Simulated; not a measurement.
# The cost of calculations on C2H4BFZn

C2H4BFZn has 9 atoms, and is taken here as neutral and with spin multiplicity 1. A run at the r²SCAN-D4/def2-SVP level (107 basis functions) finished in 2.2 s, on 2 threads of an Intel Xeon at 2.7 GHz. Every run below took under ten seconds.

Neighbour distances include: Zn–F 1.70 Å, Zn–C 2.43 to 2.47 Å, C–C 1.22 Å, B–C 1.50 Å. Single points, computed with an electronic-structure code. Each one ran with 2 threads of an Intel Xeon at 2.7 GHz.

| Method | Basis | Energy (hartree) | Wall time | Notes |
| --- | --- | --- | --- | --- |
| r²SCAN-D4 | def2-SVP (107 functions) | −1982.08011 | 2.2 s | no search from other starts |
| HF | STO-3G (42 functions) | −1956.60054 | 2.4 s |  |

No cost ratio is given, since the runs differ in settings.

The r²SCAN-D4/def2-SVP run was launched with `dft run input.yaml --threads 2 --pin off --max-ram 4350MiB --events-out events.jsonl --progress --plain --runs-dir runs`.

Each time is the wall time of a single run on a host shared with other jobs, which makes it rough. The times of the program are those of a development build of December 2026. Unless noted, its times include a search for a lower state from other starts. Results belong to these settings; their convergence is not shown here.
